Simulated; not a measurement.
# The cost of calculations on C2H10FN3Si

C2H10FN3Si has 17 atoms, and is taken here as neutral and with spin multiplicity 1. A geometry optimisation at the B3LYP/STO-3G level (49 basis functions) took 2.9 min, on 1 thread of an Arm Neoverse V2. Every run below took under five minutes.

Neighbour distances at the start include: Si–F 1.59 Å, Si–N 1.82 Å, C–N 1.47 Å, N–H 1.06 Å. Geometry optimisation, run with an electronic-structure code. Settings: STO-3G (49 functions). B3LYP took 2.9 min on 1 thread of an Arm Neoverse V2. Result: energy −627.94261 hartree, dipole 0.69 D.

Neighbour distances at the start include: Si–F 1.59 Å, Si–N 1.82 Å, C–N 1.47 Å, N–H 1.06 Å. Geometry optimisation, run with an electronic-structure code. Settings: 6-31G (87 functions). PBE took 89 s on 1 thread of an Arm Neoverse V1. Result: energy −635.24994 hartree, dipole 2.71 D.

The B3LYP/STO-3G run was launched with `dft run input.yaml --threads 1 --pin off --max-ram 2048MiB --backend cpu --events-out ev --progress --plain --runs-dir out`.

Each time is the wall time of a single run on a shared host, where other jobs can slow it. The times of the program are those of a development build of December 2026. Unless noted, its times include a search for a lower state from other starts. The results hold for the settings shown, and need not be converged.
